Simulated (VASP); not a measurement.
# Timings for CoSi3: PBE and r²SCAN

The system is a crystal of composition CoSi3. A run at the r²SCAN level (16 atoms, 6×6×6 k mesh) took 35 min in VASP, with 1 MPI rank on an AMD EPYC (Zen 5).

Cell: 16 atoms, space group P4_2/mnm, edges of 5.761, 5.761 and 6.888 Å, angles of 90°, 14.29 Å³ per atom. Single points with forces and stress, run with VASP 6.6.1. Settings: a 6×6×6 k mesh; no spin polarisation.

| Method | Basis | Gap (eV) | Pressure (GPa) | Largest force (eV/Å) | Wall time | Hardware | Notes |
| --- | --- | --- | --- | --- | --- | --- | --- |
| PBE | PAW (Co, Si), 600 eV | none | 0.0 | 0.007 | 16 min | 1 MPI rank, AMD EPYC (Zen 3) | also fields on a grid |
| r²SCAN | PAW (Co, Si), 660 eV | none | −3.4 | 0.138 | 35 min | 1 MPI rank, AMD EPYC (Zen 5) |  |

No cost ratio is given, since the runs differ in hardware and settings. The time of r²SCAN includes a first step with PBE, which took 9.7 min.

Each step of the r²SCAN run was launched with `mpirun -np 1 vasp_std > vasp.out`.

Each time is the wall time of a single run on a shared host, where other jobs can slow it. Results belong to these settings; their convergence is not shown here.
